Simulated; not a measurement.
# How long does r²SCAN take for WGaO4?

The system is a crystal of composition WGaO4. A run at the r²SCAN level (6 atoms, 8×8×8 k mesh) took 80 s, on 1 thread of an Intel Xeon Platinum 8375C (Ice Lake). Every run below took under five minutes.

Starting cell: 6 atoms, space group I-4, edges of 5.909 Å, angles of 125.1°, 125.1° and 81.3°, 22.15 Å³ per atom. Relaxation of cell and atoms, computed with an electronic-structure code. Settings: plane waves to 420 eV with PAW; an 8×8×8 k mesh; no spin polarisation. PBE took 3.6 min on 1 thread of an Intel Xeon Platinum 8375C (Ice Lake). Result: relaxed volume 22.59 Å³/atom, no gap.

Another cell: 6 atoms, space group I-4, edges of 5.897 Å, angles of 123.9°, 123.9° and 83.4°, 22.59 Å³ per atom. Single point with forces and stress, run with an electronic-structure code. Settings: plane waves to 500 eV with PAW; an 8×8×8 k mesh; no spin polarisation. r²SCAN took 80 s on 1 thread of an Intel Xeon Platinum 8375C (Ice Lake). Result: no gap, pressure −3.0 GPa, largest force 0.311 eV/Å.

The r²SCAN run was launched with `dft run input.yaml --threads 1 --pin off --max-ram 2560MiB --backend cpu --events-out ev --progress --plain --runs-dir out`.

Each time is the wall time of a single run on a shared host, where other jobs can slow it. The times of the program are those of a development build of December 2026. Results belong to these settings; their convergence is not shown here.
